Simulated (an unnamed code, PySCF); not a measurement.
# C3H6O2: results and run times by method

C3H6O2 has 11 atoms, and is taken here with a charge of −1 and with spin multiplicity 2. A run at the PBE0/def2-TZVPD level (245 basis functions) took 8.4 s in the unnamed code, on 4 threads of an Arm Neoverse V1.

Neighbour distances: C–O 1.21 to 1.35 Å, C–C 1.51 to 1.53 Å, O–H 0.97 Å, C–H 1.10 Å. Single point, computed with the unnamed code. Settings: def2-TZVPD (245 functions); unrestricted; no search from other starts. PBE0 took 8.4 s on 4 threads of an Arm Neoverse V1. Result: energy −268.17471 hartree.

Another geometry was used too. Neighbour distances: C–O 1.20 to 1.34 Å, C–C 1.50 to 1.52 Å, O–H 0.97 Å, C–H 1.10 Å. Single point, computed with PySCF 2.14.0 (with in-house routines). Settings: ma-def2-TZVP (211 functions); unrestricted; density fitting; continuum solvent, acetonitrile; ωB97X-D3(BJ). Result: energy −268.63163 hartree.

The PBE0/def2-TZVPD run was launched with `dft run input.yaml --threads 4 --pin off --max-ram 8700MiB --events-out events.jsonl --progress --plain --runs-dir runs`.

Each time is the wall time of a single run on a shared host, where other jobs can slow it. The unnamed code was a development build of December 2026, and later builds may differ in speed. The results hold for the settings shown, and need not be converged.
